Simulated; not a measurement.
How long does PBE0 take for MnCl2?

MnCl2 has 3 atoms, and is taken here with a charge of −1 and with spin multiplicity 3, which need not be its ground state. A run at the PBE0-D4/def2-TZVPD level (140 basis functions) took 53 s, on 4 threads of an Arm Neoverse V1. Every run below took under a minute.

Neighbour distances: Mn–Cl 2.16 Å. Single points, computed with an electronic-structure code. Settings: def2-TZVPD (140 functions); unrestricted; no search from other starts. Each one ran with 4 threads of an Arm Neoverse V1.

Method     Energy (hartree)  Wall time  Notes
PBE-D4     −2070.97496       9.5 s      started from an earlier run
r²SCAN-D4  −2071.50024       32 s       started from an earlier run
PBE0-D4    −2071.05471       53 s

No ratio to PBE-D4 is drawn for r²SCAN-D4 or PBE0-D4, because of different settings or a start from an earlier run. The highest filled level lies above zero in at least one run, where the extra charge is then held only by the finite basis. ⟨S²⟩ of the unrestricted determinant reaches 3.03, against 2.00 for a pure spin state.

The PBE0-D4 run was launched with:
    dft run in.yaml --threads 4 --pin off --events-out ev --progress --plain --max-ram 3916MiB

Each time is the wall time of a single run on a shared host, where other jobs can slow it. The program was a development build of December 2026, and later builds may differ in speed. The results hold for the settings shown, and need not be converged.
